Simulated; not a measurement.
# C5H6N2Si at 2 levels of theory: results, times and hardware

C5H6N2Si (SMILES N#Cc1cc([SiH3])c[nH]1) has 14 atoms, and is taken here as neutral and with spin multiplicity 1. A run at the r²SCAN-D4/def2-SVP level (146 basis functions) took 6.6 s, on 2 threads of an Intel Xeon at 2.5 GHz (Skylake/Cascade Lake).

Neighbour distances include: Si–C 1.87 Å, C–N 1.15 to 1.37 Å, C–C 1.38 to 1.41 Å, Si–H 1.46 to 1.47 Å. Single points, run with an electronic-structure code. Each one ran with 2 threads of an Intel Xeon at 2.5 GHz (Skylake/Cascade Lake).

| Method | Basis | Energy (hartree) | HOMO–LUMO gap (eV) | Wall time | Notes |
| --- | --- | --- | --- | --- | --- |
| r²SCAN-D4 | def2-SVP (146 functions) | −592.59915 | 4.57 | 6.6 s | no search from other starts |
| HF | STO-3G (50 functions) | −583.56516 | – | 1.0 s |  |

No cost ratio is given, since the runs differ in settings.

The r²SCAN-D4/def2-SVP run was launched with `dft run input.yaml --threads 2 --pin off --max-ram 5220MiB --events-out events.jsonl --progress --plain --runs-dir runs`.

Each time is the wall time of a single run on a shared host, where other jobs can slow it. The program was a development build of December 2026, and later builds may differ in speed. Unless noted, its times include a search for a lower state from other starts. The results hold for the settings shown, and need not be converged.
